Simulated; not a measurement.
# CH4BClSi: results and run times by method

CH4BClSi has 8 atoms, and is taken here as neutral and with spin multiplicity 1. A run at the CCSD(T)/def2-TZVPP level (202 basis functions) finished in 68 s, on 2 threads of an Arm Neoverse V2. Every run below took under five minutes.

Neighbour distances include: B–Cl 1.74 Å, Si–C 1.72 Å, B–Si 1.98 Å, Si–H 1.48 Å. Single points, run with an electronic-structure code. Settings: def2-TZVPP (202 functions). Each one ran with 2 threads of an Arm Neoverse V2.

| Method | Energy (hartree) | Correlation energy (hartree) | HOMO–LUMO gap (eV) | Wall time | Notes |
| --- | --- | --- | --- | --- | --- |
| PBE-D4 | −814.64082 | – | – | 2.6 s |  |
| r²SCAN-D4 | −814.97158 | – | – | 5.5 s |  |
| B3LYP-D4 | −815.12556 | – | – | 3.3 s |  |
| PBE0-D4 | −814.71327 | – | 4.04 | 3.7 s |  |
| ωB97M-V | −814.98517 | – | – | 11 s |  |
| CCSD(T) | −813.97533 | −0.65149 | – | 68 s | 12 frozen orbitals |

With matching settings and hardware, r²SCAN-D4 took about 2.1 times as long as PBE-D4, ωB97M-V about 4.2 times and CCSD(T) about 26 times.

The CCSD(T) run was launched with `dft run in.yaml --threads 2 --pin off --events-out ev --progress --plain --max-ram 4352MiB`.

Each time is the wall time of a single run on a host shared with other jobs, which makes it rough. The times of the program are those of a development build of December 2026. Unless noted, its times include a search for a lower state from other starts. Results belong to these settings; their convergence is not shown here.
